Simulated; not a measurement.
Timings for Mg2F5: BLYP, CCSD(T) and more

Mg2F5 has 7 atoms, and is taken here with a charge of −1 and with spin multiplicity 1. A run at the CCSD(T)/def2-SVPD level (157 basis functions) took 88 s, on 4 threads of an Arm Neoverse V2, building on an earlier run. Every run below took under five minutes.

Neighbour distances: Mg–Mg 2.89 Å, Mg–F 1.81 to 2.04 Å. Single points, run with an electronic-structure code. Settings: no search from other starts; started from an earlier run. Hardware for each run: 4 threads of an Arm Neoverse V2.

Method     Basis                       Energy (hartree)  Correlation energy (hartree)  HOMO–LUMO gap (eV)  Wall time  Notes
BLYP-D4    def2-TZVPD (270 functions)  −900.11434        –                             4.50                3.5 s
revPBE-D4  def2-TZVPD (270 functions)  −899.85211        –                             4.52                3.1 s
r²SCAN-D4  def2-TZVPD (270 functions)  −899.86553        –                             5.45                5.5 s
PBE0-D4    def2-TZVPD (270 functions)  −899.42390        –                             7.12                4.9 s
PBE-QIDH   def2-TZVPD (270 functions)  −899.31262        –                             –                   8.5 s      7 frozen orbitals
MP2        def2-TZVPD (270 functions)  −898.84002        −1.71668                      –                   5.5 s      7 frozen orbitals
CCSD(T)    def2-SVPD (157 functions)   −897.54242        −1.13749                      –                   88 s       7 frozen orbitals

No ratio to BLYP-D4/def2-TZVPD is drawn for the higher levels, because of different settings or a start from an earlier run.

The CCSD(T)/def2-SVPD run was launched with:
    dft run in.yaml --threads 4 --pin off --events-out ev --progress --plain --max-ram 4787MiB

Each time is the wall time of a single run on a shared host, where other jobs can slow it. The program was a development build of December 2026, and later builds may differ in speed. Results belong to these settings; their convergence is not shown here.
